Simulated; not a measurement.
# C5H9ClOS at 3 levels of theory: results, times and hardware

C5H9ClOS (SMILES COC(=S)C(C)CCl) has 17 atoms, and is taken here as neutral and with spin multiplicity 1. A run at the CCSD(T)/def2-SVP level (165 basis functions) took 59 s, on 4 threads of an Arm Neoverse V2. Every run below took under five minutes.

Neighbour distances include: C–Cl 1.79 Å, C–S 1.64 Å, C–O 1.32 to 1.42 Å, C–C 1.51 to 1.53 Å. Single points, computed with an electronic-structure code. Hardware for each run: 4 threads of an Arm Neoverse V2.

| Method | Basis | Energy (hartree) | Correlation energy (hartree) | Wall time | Notes |
| --- | --- | --- | --- | --- | --- |
| MP2 | def2-TZVPP (396 functions) | −1128.03668 | −1.44937 | 14 s | 16 frozen orbitals |
| CCSD(T) | def2-SVP (165 functions) | −1127.25334 | −1.26596 | 59 s | 16 frozen orbitals |

No cost ratio is given, since the runs differ in settings.

Another geometry was used too. Neighbour distances include: C–Cl 1.78 Å, C–S 1.63 Å, C–O 1.32 to 1.42 Å, C–C 1.51 to 1.53 Å. Single point, computed with an electronic-structure code. Settings: def2-SVP (165 functions); no search from other starts. r²SCAN-D4 took 2.7 s on 4 threads of an Arm Neoverse V2. Result: energy −1128.88179 hartree.

The CCSD(T)/def2-SVP run was launched with `dft run input.yaml --threads 4 --pin off --max-ram 7830MiB --events-out events.jsonl --progress --plain --runs-dir runs`.

Each time is the wall time of a single run on a host shared with other jobs, which makes it rough. The times of the program are those of a development build of December 2026. Unless noted, its times include a search for a lower state from other starts. Results belong to these settings; their convergence is not shown here.
